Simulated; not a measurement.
# The cost of calculations on C3H9BNP

C3H9BNP (SMILES C=CB(P)NC) has 15 atoms, and is taken here as neutral and with spin multiplicity 1. A run at the CCSD(T)/def2-SVP level (133 basis functions) took 20 s, on 4 threads of an Arm Neoverse V1. Every run below took under a minute.

Neighbour distances include: B–P 1.94 Å, C–N 1.44 Å, C–C 1.34 Å, B–N 1.40 Å. Single points, run with an electronic-structure code. Each run used 4 threads of an Arm Neoverse V1.

| Method | Basis | Energy (hartree) | Correlation energy (hartree) | Wall time | Notes |
| --- | --- | --- | --- | --- | --- |
| MP2 | def2-TZVPP (323 functions) | −539.78918 | −0.96744 | 11 s | 10 frozen orbitals |
| CCSD(T) | def2-SVP (133 functions) | −539.37500 | −0.88842 | 20 s | 10 frozen orbitals |

No cost ratio is given, since the runs differ in settings.

Another geometry was used too. Neighbour distances include: B–P 1.93 Å, C–N 1.44 Å, C–C 1.33 Å, B–N 1.39 Å. Single point, run with an electronic-structure code. Settings: def2-SVP (133 functions); no search from other starts. r²SCAN-D4 took 2.2 s on 4 threads of an Arm Neoverse V1. Result: energy −540.30525 hartree.

The CCSD(T)/def2-SVP run was launched with `dft run input.yaml --threads 4 --pin off --max-ram 7830MiB --events-out events.jsonl --progress --plain --runs-dir runs`.

Each time is the wall time of a single run on a host shared with other jobs, which makes it rough. The program was a development build of December 2026, and later builds may differ in speed. Unless noted, its times include a search for a lower state from other starts. The results hold for the settings shown, and need not be converged.
